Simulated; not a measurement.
How long does CCSD(T) take for C3H7AlO?

C3H7AlO has 12 atoms, and is taken here as neutral and with spin multiplicity 1. A run at the CCSD(T)/def2-TZVPP level (264 basis functions) finished in 2.0 min, on 4 threads of an Arm Neoverse V2.

Neighbour distances include: Al–O 1.93 Å, Al–C 1.89 to 1.93 Å, C–O 1.61 Å, C–C 1.48 to 1.53 Å. Single points, run with an electronic-structure code. Hardware for each run: 4 threads of an Arm Neoverse V2.

Method     Basis                       Energy (hartree)  Correlation energy (hartree)  HOMO–LUMO gap (eV)  Dipole (D)  Wall time  Notes
PBE-D4     def2-TZVPP (264 functions)  −435.82941        –                             3.60                1.51        2.4 s      also forces
r²SCAN-D4  def2-TZVPP (264 functions)  −436.06693        –                             4.19                1.51        4.3 s      also forces
B3LYP-D4   def2-TZVPP (264 functions)  −436.24159        –                             5.10                1.50        4.0 s      also forces
PBE0-D4    def2-TZVPP (264 functions)  −435.86593        –                             5.51                –           2.5 s
ωB97X-V    def2-TZVPP (264 functions)  −436.10092        –                             9.66                –           7.0 s
B2PLYP     def2-TZVPP (264 functions)  −435.92059        –                             –                   –           4.7 s      9 frozen orbitals
MP2        def2-QZVPP (508 functions)  −435.37156        −0.89468                      –                   –           20 s       9 frozen orbitals
CCSD(T)    def2-TZVPP (264 functions)  −435.37198        −0.91128                      –                   –           2.0 min    9 frozen orbitals

At the same numerical settings on the same kind of machine, r²SCAN-D4/def2-TZVPP took about 1.8 times as long as PBE-D4/def2-TZVPP, and B3LYP-D4/def2-TZVPP about 1.7 times. No ratio to PBE-D4/def2-TZVPP is drawn for the other higher levels, since the runs differ in settings.

The CCSD(T)/def2-TZVPP run was launched with:
    dft run in.yaml --threads 4 --pin off --events-out ev --progress --plain --max-ram 10444MiB

Times are wall-clock times, each measured once on a host shared with other jobs, which makes it rough. The program was a development build of December 2026, and later builds may differ in speed. Unless noted, its times include a search for a lower state from other starts. The results hold for the settings shown, and need not be converged.
